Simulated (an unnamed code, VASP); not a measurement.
Ti6W6: PBEsol and r²SCAN

The system is an interface cell of composition Ti6W6. A relaxation of the atoms and part of the cell at the r²SCAN level (12 atoms, 11×11×2 k mesh) finished in 4.6 min in the unnamed code, on 4 threads of an Arm Neoverse V2.

Starting cell: 12 atoms, edges of 3.252, 3.252 and 33.546 Å, angles of 125.6°, 54.4° and 90°. Relaxation of the atoms and part of the cell, run with the unnamed code. Further output: populations and fields on a grid. Settings: plane waves to 500 eV with PAW; an 11×11×2 k mesh; no spin polarisation. r²SCAN took 4.6 min on 4 threads of an Arm Neoverse V2. Result: no gap.

Another structure of this composition: 12 atoms, edges of 3.154, 3.154 and 33.100 Å, angles of 124.9°, 55.1° and 90°. Single point with forces and stress, run with VASP 6.6.1. Settings: plane waves to 400 eV with PAW (Ti_sv, W_sv); an 11×11×2 k mesh; no spin polarisation; PBEsol. Result: no gap, largest force 0.627 eV/Å.

The forces show that the atoms are well away from equilibrium.

The r²SCAN run was launched with:
    dft run input.yaml --threads 4 --pin off --max-ram 10240MiB --backend cpu --events-out ev --progress --plain --runs-dir out

Times are wall-clock times, each measured once on a shared host, where other jobs can slow it. The times of the unnamed code are those of a development build of December 2026. Results belong to these settings; their convergence is not shown here.
